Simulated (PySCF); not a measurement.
C6H8O2: results and run times by method

C6H8O2 (SMILES O=C1OCC1C1CC1) has 16 atoms, and is taken here as neutral and with spin multiplicity 1. An NMR calculation at the PBE0/pcSseg-1 level (176 basis functions) took 17 s in PySCF, on 1 thread of an Arm Neoverse V2. Every run below took under a minute.

Neighbour distances: C–O 1.19 to 1.44 Å, C–C 1.50 to 1.54 Å, C–H 1.08 to 1.09 Å. NMR calculations, computed with PySCF 2.14.0 (with in-house routines). Settings: pcSseg-1 (176 functions); density fitting.

Method  Mean C shielding (ppm)  Mean H shielding (ppm)  HOMO–LUMO gap (eV)  Wall time  Hardware                                             Notes
LDA     127.3                   29.03                   5.51                29 s       1 thread, Intel Xeon Platinum 8259CL (Cascade Lake)  continuum solvent, acetone
PBE0    133.8                   29.71                   8.16                17 s       1 thread, Arm Neoverse V2

No ratio is drawn from the two times, since the runs differ in hardware and settings.

Times are wall-clock times, each measured once on a shared host, where other jobs can slow it. The results hold for the settings shown, and need not be converged.
